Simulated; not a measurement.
# C3HFS at 2 levels of theory: results, times and hardware

C3HFS (SMILES [CH+]=C=C(F)[S]) has 6 atoms, and is taken here with a charge of +1 and with spin multiplicity 2. A run at the r²SCAN-D4/def2-SVP level (79 basis functions) needed 7.2 s, on 1 thread of an Intel Xeon at 2.5 GHz (Skylake/Cascade Lake). Every run below took under ten seconds.

Neighbour distances: C–S 1.65 Å, C–F 1.30 Å, C–C 1.21 to 1.40 Å, C–H 1.06 Å. Single points, computed with an electronic-structure code. Settings: unrestricted. Each one ran with 1 thread of an Intel Xeon at 2.5 GHz (Skylake/Cascade Lake).

| Method | Basis | Energy (hartree) | Wall time | Notes |
| --- | --- | --- | --- | --- |
| r²SCAN-D4 | def2-SVP (79 functions) | −612.08483 | 7.2 s | no search from other starts |
| HF | STO-3G (30 functions) | −603.67858 | 3.9 s |  |

No cost ratio is given, since the runs differ in settings. ⟨S²⟩ of the unrestricted determinant reaches 1.33, against 0.75 for a pure spin state.

The r²SCAN-D4/def2-SVP run was launched with `dft run input.yaml --threads 1 --pin off --max-ram 2610MiB --events-out events.jsonl --progress --plain --runs-dir runs`.

Each time is the wall time of a single run on a host shared with other jobs, which makes it rough. The times of the program are those of a development build of December 2026. Unless noted, its times include a search for a lower state from other starts. Results belong to these settings; their convergence is not shown here.
